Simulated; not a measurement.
# Timings for ZrCl4: PBE, CCSD(T) and more

ZrCl4 has 5 atoms, and is taken here with a charge of −1 and with spin multiplicity 2. A run at the CCSD(T)/def2-SVP level (103 basis functions) finished in 24 s, on 1 thread of an AMD EPYC 9R45 (Zen 5). Every run below took under a minute.

Neighbour distances: Zr–Cl 2.46 Å. Single points, computed with an electronic-structure code. Settings: def2-SVP (103 functions); unrestricted; core potential. Each run used 1 thread of an AMD EPYC 9R45 (Zen 5).

| Method | Energy (hartree) | Correlation energy (hartree) | Wall time | Notes |
| --- | --- | --- | --- | --- |
| PBE | −1886.89607 | – | 27 s |  |
| SVWN5 | −1881.59694 | – | 15 s |  |
| r²SCAN | −1887.56354 | – | 56 s |  |
| HF | −1884.34782 | – | 9.3 s |  |
| B3LYP | −1887.71709 | – | 7.8 s |  |
| PBE0-D4 | −1887.03982 | – | 9.0 s |  |
| ωB97M-V | −1887.48907 | – | 42 s |  |
| B2PLYP | −1886.93591 | – | 15 s | 20 frozen orbitals |
| MP2 | −1885.07528 | −0.72746 | 16 s | 20 frozen orbitals |
| RPA@PBE | −1885.45418 | −1.16822 | 36 s | 20 frozen orbitals |
| CCSD(T) | −1885.14350 | −0.79568 | 24 s | 20 frozen orbitals |

No ratio to PBE is drawn for the higher levels, because of different settings or searches for a lower state. MP2 gives 91 % of the correlation energy of CCSD(T).

The CCSD(T) run was launched with `dft run job.yaml --threads 1 --pin off --max-ram 3480MiB --events-out events.jsonl --progress --plain --runs-dir runs`.

Each time is the wall time of a single run on a shared host, where other jobs can slow it. The times of the program are those of a development build of December 2026. Unless noted, its times include a search for a lower state from other starts. Results belong to these settings; their convergence is not shown here.
